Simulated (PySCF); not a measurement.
# The cost of calculations on C5H4F3N

C5H4F3N (SMILES CC=C(C#N)C(F)(F)F) has 13 atoms, and is taken here as neutral and with spin multiplicity 1. An NMR calculation at the PBE0/pcSseg-1 level (173 basis functions) finished in 34 s in PySCF, on 1 thread of an Arm Neoverse N1. Every run below took under a minute.

Neighbour distances: C–F 1.34 Å, C–N 1.14 Å, C–C 1.34 to 1.51 Å, C–H 1.08 to 1.09 Å. NMR calculations with field gradients, computed with PySCF 2.14.0 (with in-house routines). Settings: density fitting. Hardware for each run: 1 thread of an Arm Neoverse N1.

| Method | Basis | Mean C shielding (ppm) | Mean H shielding (ppm) | HOMO–LUMO gap (eV) | Wall time | Notes |
| --- | --- | --- | --- | --- | --- | --- |
| CAM-B3LYP | 6-31G (89 functions) | 94.7 | 29.06 | 9.28 | 20 s | continuum solvent, methanol |
| PBE0 | pcSseg-1 (173 functions) | 77.8 | 28.05 | 6.64 | 34 s |  |

No cost ratio is given, since the runs differ in settings.

Each time is the wall time of a single run on a shared host, where other jobs can slow it. Results belong to these settings; their convergence is not shown here.
